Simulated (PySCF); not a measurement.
# The cost of calculations on C6H5ClO

C6H5ClO (SMILES C=C(C#CC=O)CCl) has 13 atoms, and is taken here as neutral and with spin multiplicity 1. A TDDFT calculation at the PBE0/def2-SVPD level (210 basis functions) took 23 s in PySCF, on 1 thread of an Arm Neoverse V2. Every run below took under a minute.

Neighbour distances: C–Cl 1.80 Å, C–O 1.20 Å, C–C 1.21 to 1.50 Å, C–H 1.08 to 1.11 Å. TDDFT calculations with polarisability, run with PySCF 2.14.0 (with in-house routines). Settings: density fitting. Hardware for each run: 1 thread of an Arm Neoverse V2.

| Method | Basis | Lowest singlet excitation (eV) | HOMO–LUMO gap (eV) | Wall time | Notes |
| --- | --- | --- | --- | --- | --- |
| CAM-B3LYP | 6-311+G(2d,p) (254 functions) | 3.78 | 7.56 | 47 s | 1 singlet and 5 triplets |
| PBE0 | def2-SVPD (210 functions) | 3.59 | 5.30 | 23 s | 3 singlets; Tamm–Dancoff |

No ratio is drawn from the two times, since the runs differ in settings.

Each time is the wall time of a single run on a host shared with other jobs, which makes it rough. The results hold for the settings shown, and need not be converged.
